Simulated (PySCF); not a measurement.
# Timings for C7H9NO: CAM-B3LYP and PBE0

C7H9NO (SMILES C=CNC(=O)C1C=CC1) has 18 atoms, and is taken here as neutral and with spin multiplicity 1. An NMR calculation at the PBE0/pcSseg-1 level (198 basis functions) finished in 53 s in PySCF, on 1 thread of an AMD EPYC.

Neighbour distances include: C–O 1.21 Å, C–N 1.37 to 1.38 Å, C–C 1.34 to 1.57 Å, N–H 1.01 Å. TDDFT calculation with polarisability, run with PySCF 2.14.0 (with in-house routines). Settings: def2-SVPD (255 functions); density fitting; continuum solvent, chloroform. CAM-B3LYP (6 singlets) took 92 s on 1 thread of an AMD EPYC. Result: lowest singlet excitation 5.47 eV, HOMO–LUMO gap 8.57 eV.

The geometry is the same as above. NMR calculation, computed with PySCF 2.14.0 (with in-house routines). Settings: pcSseg-1 (198 functions); density fitting; continuum solvent, water. PBE0 took 53 s on 1 thread of an AMD EPYC. Result: mean C shielding 70.5 ppm, mean H shielding 26.10 ppm, HOMO–LUMO gap 6.27 eV.

Times are wall-clock times, each measured once on a host shared with other jobs, which makes it rough. Results belong to these settings; their convergence is not shown here.
